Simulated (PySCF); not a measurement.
The cost of calculations on C2H3O3S

C2H3O3S (SMILES O=S1O[CH-]CO1) has 9 atoms, and is taken here with a charge of −1 and with spin multiplicity 1. A run at the HSE06/ma-def2-TZVP level (234 basis functions) finished in 26 s in PySCF, on 1 thread of an AMD EPYC 7B13 (Zen 3). Every run below took under a minute.

Neighbour distances: S–O 1.48 to 1.72 Å, C–O 1.43 to 1.49 Å, C–C 1.51 Å, C–H 1.10 to 1.12 Å. Single points, computed with PySCF 2.14.0 (with in-house routines). Settings: ma-def2-TZVP (234 functions); density fitting. Each run used 1 thread of an AMD EPYC 7B13 (Zen 3).

Method         Energy (hartree)  HOMO–LUMO gap (eV)  Wall time  Notes
BLYP-D3(BJ)    −701.92587        1.84                27 s
PBE-D3(BJ)     −701.48894        1.91                25 s
r²SCAN-D3(BJ)  −701.79163        2.56                36 s
B97-2          −701.87429        3.17                8.9 s
HSE06          −701.53794        2.74                26 s
PBE0-D3(BJ)    −701.50050        3.39                13 s       also fields on a grid

At the same numerical settings on the same kind of machine, HSE06 took about as long as PBE-D3(BJ). No ratio to PBE-D3(BJ) is drawn for r²SCAN-D3(BJ) or PBE0-D3(BJ), since the runs differ in settings. The highest filled level lies above zero in at least one run, where the extra charge is then held only by the finite basis.

Each time is the wall time of a single run on a shared host, where other jobs can slow it. The results hold for the settings shown, and need not be converged.
